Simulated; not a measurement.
# Timings for C3S: PBE, MP2 and more

C3S (SMILES [C]=C=C=S) has 4 atoms, and is taken here as neutral and with spin multiplicity 1. A geometry optimisation at the MP2/def2-TZVPP level (135 basis functions) needed 1.9 min, on 2 threads of an Intel Xeon at 2.5 GHz (Skylake/Cascade Lake). Every run below took under five minutes.

Neighbour distances at the start: C–S 1.53 Å, C–C 1.27 to 1.29 Å. Geometry optimisations, run with an electronic-structure code.

| Method | Basis | Energy (hartree) | Correlation energy (hartree) | Dipole (D) | Wall time | Hardware | Notes |
| --- | --- | --- | --- | --- | --- | --- | --- |
| PBE-D4 | def2-TZVPP (135 functions) | −512.10127 | – | 3.84 | 63 s | 2 threads, Intel Xeon at 2.5 GHz (Skylake/Cascade Lake) |  |
| r²SCAN-D4 | def2-TZVPP (135 functions) | −512.31221 | – | 3.82 | 70 s | 2 threads, Intel Xeon at 2.5 GHz (Skylake/Cascade Lake) |  |
| B3LYP-D4 | def2-TZVPP (135 functions) | −512.42974 | – | 3.79 | 54 s | 2 threads, Intel Xeon at 2.5 GHz (Skylake/Cascade Lake) |  |
| B2PLYP | def2-TZVPP (135 functions) | −512.18739 | – | – | 2.7 min | 2 threads, Intel Xeon at 2.5 GHz (Skylake/Cascade Lake) | 8 frozen orbitals |
| MP2 | def2-TZVPP (135 functions) | −511.62242 | −0.60173 | – | 1.9 min | 2 threads, Intel Xeon at 2.5 GHz (Skylake/Cascade Lake) | 8 frozen orbitals |
| CCSD(T) | cc-pV(T+d)Z | −511.67823 | −0.65457 | – | 2.3 min | 4 threads, Arm Neoverse V1 | 8 frozen orbitals |

No ratio to PBE-D4/def2-TZVPP is drawn for the higher levels, because of different hardware or settings or possibly different numbers of steps. A busy host probably lengthened the run of PBE-D4/def2-TZVPP.

The MP2/def2-TZVPP run was launched with `dft run input.yaml --threads 2 --pin off --max-ram 5120MiB --backend cpu --events-out ev --progress --plain --runs-dir out`.

Each time is the wall time of a single run on a host shared with other jobs, which makes it rough. The program was a development build of December 2026, and later builds may differ in speed. Unless noted, its times include a search for a lower state from other starts. Results belong to these settings; their convergence is not shown here.
